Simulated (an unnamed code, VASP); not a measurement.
# ZrGaSnH: results and run times by method

The system is a crystal of composition ZrGaSnH. A run at the r²SCAN level (4 atoms, 8×8×6 k mesh) finished in 7.7 min in VASP, with 1 MPI rank on an Intel Xeon Platinum 8481C (Sapphire Rapids).

Cell: 4 atoms, space group P3m1, edges of 3.268, 3.268 and 7.025 Å, angles of 90°, 90° and 120°, 16.24 Å³ per atom. Single point with forces, stress and fields on a grid, run with VASP 6.6.1. Settings: plane waves to 550 eV with PAW (Ga_d, H, Sn_d, Zr_sv); an 8×8×6 k mesh; no spin polarisation. r²SCAN took 7.7 min with 1 MPI rank on an Intel Xeon Platinum 8481C (Sapphire Rapids). Result: no gap, pressure 5.0 GPa.

The time of r²SCAN includes a first step with PBE, which took 89 s.

Another cell: 4 atoms, space group P3m1, edges of 4.159, 4.159 and 4.816 Å, angles of 90°, 90° and 120°, 18.03 Å³ per atom. Single point with forces, stress, bands on a path, DOS, Bader charges, populations and fields on a grid, computed with the unnamed code. Settings: plane waves to 420 eV with PAW; a 6×6×6 k mesh; no spin polarisation; started from an earlier run; PBE. Result: no gap, pressure 1.9 GPa, largest force 1.795 eV/Å.

The forces show that the atoms are well away from equilibrium.

Each step of the r²SCAN run was launched with `mpirun -np 1 vasp_std > vasp.out`.

Times are wall-clock times, each measured once on a host shared with other jobs, which makes it rough. The results hold for the settings shown, and need not be converged.
